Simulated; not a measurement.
How long does CCSD(T) take for Cu2H2O2?

Cu2H2O2 has 6 atoms, and is taken here as neutral and with spin multiplicity 1. A run at the CCSD(T)/def2-TZVPP level (218 basis functions) took 3.8 min, on 2 threads of an Arm Neoverse V2, building on an earlier run. Every run below took under five minutes.

Neighbour distances: Cu–Cu 2.26 Å, Cu–O 1.99 Å, O–H 0.98 Å. Single points, computed with an electronic-structure code. Settings: no search from other starts; started from an earlier run. Each one ran with 2 threads of an Arm Neoverse V2.

Method     Basis                       Energy (hartree)  Correlation energy (hartree)  HOMO–LUMO gap (eV)  Wall time  Notes
PBE-D4     def2-TZVP (164 functions)   −3432.16910       –                             1.54                2.8 s
r²SCAN-D4  def2-TZVP (164 functions)   −3432.70697       –                             1.88                7.5 s      also forces
HF         def2-TZVP (164 functions)   −3428.84698       –                             11.16               3.1 s
LC-ωPBE    def2-TZVP (164 functions)   −3432.29989       –                             8.99                3.6 s
PBE0-D4    def2-TZVP (164 functions)   −3432.15259       –                             4.18                4.5 s
ωB97X-V    def2-TZVP (164 functions)   −3432.42833       –                             8.58                12 s
PBE-QIDH   def2-TZVP (164 functions)   −3431.56418       –                             –                   7.5 s      20 frozen orbitals
MP2        def2-TZVP (164 functions)   −3430.21385       −1.36684                      –                   3.6 s      20 frozen orbitals
RPA@PBE    def2-TZVP (164 functions)   −3430.53266       −1.81256                      –                   6.5 s      20 frozen orbitals
CCSD(T)    def2-TZVPP (218 functions)  −3430.30771       −1.45500                      –                   3.8 min    20 frozen orbitals

No ratio to PBE-D4/def2-TZVP is drawn for the higher levels, because of different settings or a start from an earlier run.

The CCSD(T)/def2-TZVPP run was launched with:
    dft run in.yaml --threads 2 --pin off --events-out ev --progress --plain --max-ram 4352MiB

Times are wall-clock times, each measured once on a shared host, where other jobs can slow it. The times of the program are those of a development build of December 2026. Results belong to these settings; their convergence is not shown here.
